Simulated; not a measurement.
GaSbNHO: results and run times by method

GaSbNHO has 5 atoms, and is taken here as neutral and with spin multiplicity 3, which need not be its ground state. A run at the PBE0/def2-TZVPD level (196 basis functions) needed 2.1 min, on 1 thread of an AMD EPYC (Zen 3).

Neighbour distances include: Ga–Sb 3.12 Å, Sb–O 1.93 Å, Sb–N 1.94 Å, Ga–O 1.98 Å. Single point, run with an electronic-structure code. Settings: def2-TZVPD (196 functions); unrestricted; core potential. PBE0 took 2.1 min on 1 thread of an AMD EPYC (Zen 3). Result: energy −2295.31772 hartree.

Another geometry was used too. Neighbour distances include: Ga–Sb 2.90 Å, Sb–O 1.99 Å, Sb–N 2.06 Å, Ga–O 1.83 Å. Single point, computed with an electronic-structure code. Settings: def2-SVP (91 functions); unrestricted; no search from other starts; core potential. r²SCAN-D4 took 14 s on 1 thread of an AMD EPYC (Zen 3). Result: energy −2295.34414 hartree.

The PBE0/def2-TZVPD run was launched with:
    dft run input.yaml --threads 1 --pin off --max-ram 2610MiB --events-out events.jsonl --progress --plain --runs-dir runs

Each time is the wall time of a single run on a shared host, where other jobs can slow it. The times of the program are those of a development build of December 2026. Unless noted, its times include a search for a lower state from other starts. Results belong to these settings; their convergence is not shown here.
